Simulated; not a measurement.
# What PBE and CCSD(T) cost for AlB2H5S

AlB2H5S has 9 atoms, and is taken here as neutral and with spin multiplicity 1. A run at the CCSD(T)/def2-TZVPP level (216 basis functions) took 81 s, on 2 threads of an Arm Neoverse V1.

Neighbour distances include: Al–S 2.33 Å, B–S 1.72 Å, Al–B 2.13 to 2.21 Å, B–B 1.58 Å. No bond of normal length joins AlB2H3S and H2, which come within 2.13 Å. Single points, run with an electronic-structure code. Settings: def2-TZVPP (216 functions). Each one ran with 2 threads of an Arm Neoverse V1.

| Method | Energy (hartree) | Correlation energy (hartree) | HOMO–LUMO gap (eV) | Wall time | Notes |
| --- | --- | --- | --- | --- | --- |
| PBE-D4 | −692.94951 | – | – | 3.2 s |  |
| r²SCAN-D4 | −693.25343 | – | – | 7.5 s |  |
| B3LYP-D4 | −693.40095 | – | – | 5.5 s |  |
| PBE0-D4 | −693.01530 | – | 5.13 | 4.4 s |  |
| ωB97M-V | −693.25824 | – | – | 15 s |  |
| CCSD(T) | −692.28027 | −0.56819 | – | 81 s | 12 frozen orbitals |

On like hardware and at like settings, r²SCAN-D4 took about 2.3 times as long as PBE-D4, ωB97M-V about 4.5 times and CCSD(T) about 25 times.

The CCSD(T) run was launched with `dft run in.yaml --threads 2 --pin off --events-out ev --progress --plain --max-ram 4352MiB`.

Each time is the wall time of a single run on a host shared with other jobs, which makes it rough. The program was a development build of December 2026, and later builds may differ in speed. Unless noted, its times include a search for a lower state from other starts. The results hold for the settings shown, and need not be converged.
